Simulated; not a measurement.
# The cost of calculations on C2CaGa

C2CaGa (SMILES [C-]1=[C]2[Ga+][Ca-]12) has 4 atoms, and is taken here with a charge of −1 and with spin multiplicity 1. A run at the CCSD(T)/def2-TZVPPD level (164 basis functions) finished in 43 s, on 2 threads of an Arm Neoverse V2. Every run below took under a minute.

Neighbour distances: Ca–Ga 3.38 Å, Ga–C 2.03 Å, Ca–C 2.34 to 2.73 Å, C–C 1.27 Å. Single points, computed with an electronic-structure code. Each one ran with 2 threads of an Arm Neoverse V2.
- PBE0 (def2-TZVPD, 164 functions; also forces): 4.8 s; energy −2678.10428 hartree, HOMO–LUMO gap 1.66 eV
- CCSD(T) (def2-TZVPPD, 164 functions; 16 frozen orbitals): 43 s; energy −2676.48965 hartree, correlation energy −0.78140 hartree

No ratio is drawn from the two times, since the runs differ in settings.

The CCSD(T)/def2-TZVPPD run was launched with `dft run input.yaml --threads 2 --pin off --max-ram 4350MiB --events-out events.jsonl --progress --plain --runs-dir runs`.

Times are wall-clock times, each measured once on a shared host, where other jobs can slow it. The times of the program are those of a development build of December 2026. Unless noted, its times include a search for a lower state from other starts. The results hold for the settings shown, and need not be converged.
